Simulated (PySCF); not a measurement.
# C13H12F3NO3 at 3 levels of theory: results, times and hardware

C13H12F3NO3 (SMILES O=C1N2CCOC2(c2ccccc2)CC1(O)C(F)(F)F) has 32 atoms, and is taken here as neutral and with spin multiplicity 1. An NMR calculation at the B3LYP/pcSseg-1 level (400 basis functions) finished in 6.3 min in PySCF, on 1 thread of an AMD EPYC 9R14 (Zen 4). Every run below took under ten minutes.

Neighbour distances include: C–F 1.34 Å, C–O 1.21 to 1.42 Å, C–N 1.34 to 1.46 Å, C–C 1.38 to 1.55 Å. NMR calculations, computed with PySCF 2.14.0 (with in-house routines). Settings: pcSseg-1 (400 functions); density fitting. Each one ran with 1 thread of an AMD EPYC 9R14 (Zen 4).

| Method | Mean C shielding (ppm) | Mean H shielding (ppm) | HOMO–LUMO gap (eV) | Wall time |
| --- | --- | --- | --- | --- |
| PBE | 69.2 | 26.41 | 4.78 | 8.3 min |
| B3LYP | 67.3 | 26.61 | 6.47 | 6.3 min |
| PBE0 | 73.5 | 26.43 | 6.88 | 5.9 min |

No ratio to PBE is drawn for B3LYP or PBE0, because of possibly different loads on the hosts. A busy host probably lengthened the runs of PBE, B3LYP and PBE0.

Times are wall-clock times, each measured once on a host shared with other jobs, which makes it rough. Results belong to these settings; their convergence is not shown here.
